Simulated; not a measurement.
# Timings for AlCl3: PBE, PBE0 and more

AlCl3 has 4 atoms, and is taken here as neutral and with spin multiplicity 1. A run at the PBE0-D4/def2-TZVP level (148 basis functions) needed 2.1 s, on 2 threads of an Arm Neoverse V2, building on an earlier run. Every run below took under ten seconds.

Neighbour distances: Cl–Cl 2.47 Å, Al–Cl 2.09 to 2.13 Å. Single points, computed with an electronic-structure code. Settings: def2-TZVP (148 functions); no search from other starts; started from an earlier run. Each run used 2 threads of an Arm Neoverse V2.

| Method | Energy (hartree) | HOMO–LUMO gap (eV) | Dipole (D) | Wall time | Notes |
| --- | --- | --- | --- | --- | --- |
| BLYP-D4 | −1623.15098 | 1.31 | – | 1.4 s |  |
| PBE-D4 | −1622.44445 | 1.32 | 6.28 | 1.8 s | also forces |
| r²SCAN-D4 | −1623.01216 | 1.52 | – | 4.1 s |  |
| PBE0-D4 | −1622.55543 | 2.67 | – | 2.1 s |  |
| ωB97M-V | −1623.02440 | 5.58 | – | 6.5 s |  |

No ratio to PBE-D4 is drawn for r²SCAN-D4, PBE0-D4 or ωB97M-V, since the runs differ in settings.

The PBE0-D4 run was launched with `dft run in.yaml --threads 2 --pin off --events-out ev --progress --plain --max-ram 4352MiB`.

Times are wall-clock times, each measured once on a shared host, where other jobs can slow it. The program was a development build of December 2026, and later builds may differ in speed. Results belong to these settings; their convergence is not shown here.
